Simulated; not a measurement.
# What PBE and PBE0 cost for As5

As5 has 5 atoms, and is taken here with a charge of −1 and with spin multiplicity 3, which need not be its ground state. A run at the PBE0-D4/def2-TZVPD level (270 basis functions) finished in 16 s, on 4 threads of an Intel Xeon 6975P-C (Granite Rapids).

Neighbour distances: As–As 2.42 to 2.49 Å. Single points, computed with an electronic-structure code. Settings: def2-TZVPD (270 functions); unrestricted; no search from other starts. Each one ran with 4 threads of an Intel Xeon 6975P-C (Granite Rapids).
- PBE-D4 (started from an earlier run): 4.8 s; energy −11177.87606 hartree
- r²SCAN-D4 (started from an earlier run): 25 s; energy −11179.48001 hartree
- PBE0-D4: 16 s; energy −11178.17713 hartree

No ratio to PBE-D4 is drawn for r²SCAN-D4 or PBE0-D4, because of different settings or a start from an earlier run. The highest filled level lies above zero in at least one run, where the extra charge is then held only by the finite basis.

The PBE0-D4 run was launched with `dft run in.yaml --threads 4 --pin off --events-out ev --progress --plain --max-ram 4787MiB`.

Times are wall-clock times, each measured once on a host shared with other jobs, which makes it rough. The times of the program are those of a development build of December 2026. The results hold for the settings shown, and need not be converged.
